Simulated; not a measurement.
# Cu2Al4: results and run times by method

Cu2Al4 has 6 atoms, and is taken here as neutral and with spin multiplicity 3, which need not be its ground state. A run at the PBE0-D4/def2-TZVPD level (268 basis functions) finished in 31 s, on 4 threads of an Arm Neoverse V2.

Neighbour distances: Cu–Cu 2.52 Å, Cu–Al 2.47 to 2.70 Å, Al–Al 2.56 to 2.58 Å. Single points, run with an electronic-structure code. Settings: def2-TZVPD (268 functions); unrestricted; no search from other starts. Each run used 4 threads of an Arm Neoverse V2.

| Method | Energy (hartree) | Wall time | Notes |
| --- | --- | --- | --- |
| PBE-D4 | −4249.85862 | 15 s | started from an earlier run |
| revPBE-D4 | −4250.47521 | 14 s | started from an earlier run |
| PBE0-D4 | −4249.89631 | 31 s |  |

No ratio to PBE-D4 is drawn for PBE0-D4, since the runs differ in settings.

The PBE0-D4 run was launched with `dft run in.yaml --threads 4 --pin off --events-out ev --progress --plain --max-ram 4787MiB`.

Times are wall-clock times, each measured once on a host shared with other jobs, which makes it rough. The program was a development build of December 2026, and later builds may differ in speed. Results belong to these settings; their convergence is not shown here.
